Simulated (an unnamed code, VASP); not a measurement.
# Timings for Si30: PBE and more

The system is a supercell of composition Si30 with a charge of −1 per cell.

Cell: 30 atoms, edges of 9.474 Å, angles of 109.5°, 21.82 Å³ per atom. Single points with forces, computed with the unnamed code. Settings: a 1×1×1 shifted k mesh; spin-polarised; total moment held. Each one ran with one NVIDIA H100 GPU and 2 threads of an AMD EPYC 7R13 (Zen 3).

| Method | Basis | Gap (eV) | Largest force (eV/Å) | Net moment (μB) | Wall time |
| --- | --- | --- | --- | --- | --- |
| LDA | PAW (an earlier set), 420 eV | 0.08 | 0.131 | 1.00 | 14 s |
| PBE | PAW (an earlier set), 550 eV | 0.13 | 0.020 | 1.00 | 16 s |
| r²SCAN | PAW (an earlier set), 500 eV | 0.25 | 0.181 | 1.00 | 35 s |

No ratio to PBE is drawn for r²SCAN, since the runs differ in settings.

Cell: 30 atoms, edges of 9.474 Å, angles of 109.5°, 21.82 Å³ per atom. Its atoms' positions may differ from those above. Single points with forces, stress and populations, run with VASP 6.6.1. Settings: plane waves to 400 eV with PAW (Si); a 1×1×1 shifted k mesh; spin-polarised; total moment held.

| Method | Largest force (eV/Å) | Net moment (μB) | Hardware | Notes |
| --- | --- | --- | --- | --- |
| PBE | 0.015 | 1.00 | 1 MPI rank, AMD EPYC (Zen 3) |  |
| PBE0 | 0.243 | 1.00 | 1 MPI rank, AMD EPYC (Zen 5) | PRECFOCK = Fast; symmetry off |

Each step of the PBE0 run was launched with `mpirun -np 1 vasp_std > vasp.out`.

Each time is the wall time of a single run on a shared host, where other jobs can slow it. Other jobs may have used the GPU too. The times of the unnamed code are those of a development build of December 2026. With spin, its times can include a search for a lower state. Gaps lie between the cell's highest filled and lowest empty level on the k mesh. The 1×1×1 mesh is coarse, and a denser one would cost more. The results hold for the settings shown, and need not be converged.
